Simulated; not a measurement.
# Timings for ZrH4O4: PBE, CCSD(T) and more

ZrH4O4 has 9 atoms, and is taken here as neutral and with spin multiplicity 1. A run at the CCSD(T)/def2-TZVP level (188 basis functions) took 1.8 min, on 4 threads of an Arm Neoverse V1, building on an earlier run. Every run below took under five minutes.

Neighbour distances: Zr–O 1.92 to 2.30 Å, O–O 1.48 Å, Zr–H 1.88 Å, O–H 0.97 to 0.98 Å. Single points, run with an electronic-structure code. Settings: def2-TZVP (188 functions); no search from other starts; core potential; started from an earlier run. Hardware for each run: 4 threads of an Arm Neoverse V1.

| Method | Energy (hartree) | Correlation energy (hartree) | HOMO–LUMO gap (eV) | Dipole (D) | Wall time | Notes |
| --- | --- | --- | --- | --- | --- | --- |
| BLYP-D4 | −350.53680 | – | 4.11 | – | 1.7 s |  |
| PBE-D4 | −350.29482 | – | 4.12 | – | 1.6 s |  |
| r²SCAN-D4 | −350.46502 | – | 4.82 | 1.28 | 4.2 s | also forces |
| HSE06-D4 | −350.23330 | – | 6.04 | – | 2.4 s |  |
| PBE0-D4 | −350.24811 | – | 6.83 | – | 2.3 s |  |
| ωB97M-V | −350.40731 | – | 10.71 | – | 8.0 s |  |
| B2PLYP | −350.29163 | – | – | – | 4.0 s | 4 frozen orbitals |
| RPA@PBE | −350.36040 | −1.92983 | – | – | 4.0 s | 4 frozen orbitals |
| CCSD(T) | −349.85394 | −1.33383 | – | – | 1.8 min | 4 frozen orbitals |

No ratio to PBE-D4 is drawn for the higher levels, because of different settings or a start from an earlier run.

The CCSD(T) run was launched with `dft run in.yaml --threads 4 --pin off --events-out ev --progress --plain --max-ram 3916MiB`.

Each time is the wall time of a single run on a host shared with other jobs, which makes it rough. The times of the program are those of a development build of December 2026. The results hold for the settings shown, and need not be converged.
